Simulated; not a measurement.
# B2Cl2 at 11 levels of theory: results, times and hardware

B2Cl2 has 4 atoms, and is taken here as neutral and with spin multiplicity 3, which need not be its ground state. A run at the CCSD(T)/def2-TZVPP level (146 basis functions) finished in 17 s, on 2 threads of an AMD EPYC 9R45 (Zen 5), building on an earlier run.

Neighbour distances: B–Cl 1.69 Å, B–B 1.50 Å. Single points, run with an electronic-structure code. Settings: unrestricted; no search from other starts; started from an earlier run. Each one ran with 2 threads of an AMD EPYC 9R45 (Zen 5).

| Method | Basis | Energy (hartree) | Correlation energy (hartree) | Wall time | Notes |
| --- | --- | --- | --- | --- | --- |
| LDA | def2-TZVP (136 functions) | −966.58489 | – | 0.50 s |  |
| PBE-D4 | def2-TZVP (136 functions) | −969.66495 | – | 0.90 s |  |
| r²SCAN-D4 | def2-TZVP (136 functions) | −970.02517 | – | 1.7 s |  |
| HF | def2-TZVP (136 functions) | −968.39615 | – | 0.60 s |  |
| B3LYP-D4 | def2-TZVP (136 functions) | −970.15348 | – | 1.1 s |  |
| PBE0-D4 | def2-TZVP (136 functions) | −969.74553 | – | 1.2 s |  |
| r²SCAN0-D4 | def2-TZVP (136 functions) | −970.01484 | – | 1.9 s |  |
| B2PLYP | def2-TZVP (136 functions) | −969.79823 | – | 1.5 s | 12 frozen orbitals |
| MP2 | def2-TZVP (136 functions) | −968.91210 | −0.51595 | 0.60 s | 12 frozen orbitals |
| RPA@PBE | def2-TZVP (136 functions) | −969.23954 | −0.88590 | 1.1 s | 12 frozen orbitals |
| CCSD(T) | def2-TZVPP (146 functions) | −968.98966 | −0.59348 | 17 s | 12 frozen orbitals |

No ratio to PBE-D4/def2-TZVP is drawn for the higher levels, because of different settings or a start from an earlier run.

The CCSD(T)/def2-TZVPP run was launched with `dft run in.yaml --threads 2 --pin off --events-out ev --progress --plain --max-ram 4352MiB`.

Each time is the wall time of a single run on a shared host, where other jobs can slow it. The program was a development build of December 2026, and later builds may differ in speed. Results belong to these settings; their convergence is not shown here.
